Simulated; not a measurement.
What HF and r²SCAN cost for GeSiH2F3

GeSiH2F3 (SMILES F[SiH2][Ge]([F])[F]) has 7 atoms, and is taken here as neutral and with spin multiplicity 2. A run at the r²SCAN-D4/def2-SVP level (102 basis functions) took 1.8 s, on 2 threads of an Intel Xeon 6975P-C (Granite Rapids).

Neighbour distances: Ge–Si 2.70 Å, Ge–F 1.85 Å, Si–F 1.61 Å, Si–H 1.45 Å. Single points, run with an electronic-structure code. Settings: unrestricted. Each run used 2 threads of an Intel Xeon 6975P-C (Granite Rapids).

Method     Basis                     Energy (hartree)  Wall time  Notes
r²SCAN-D4  def2-SVP (102 functions)  −2666.55476       1.8 s      no search from other starts
HF         STO-3G (44 functions)     −2632.57777       0.30 s

No ratio is drawn from the two times, since the runs differ in settings.

The r²SCAN-D4/def2-SVP run was launched with:
    dft run input.yaml --threads 2 --pin off --max-ram 4350MiB --events-out events.jsonl --progress --plain --runs-dir runs

Each time is the wall time of a single run on a shared host, where other jobs can slow it. The times of the program are those of a development build of December 2026. Unless noted, its times include a search for a lower state from other starts. The results hold for the settings shown, and need not be converged.
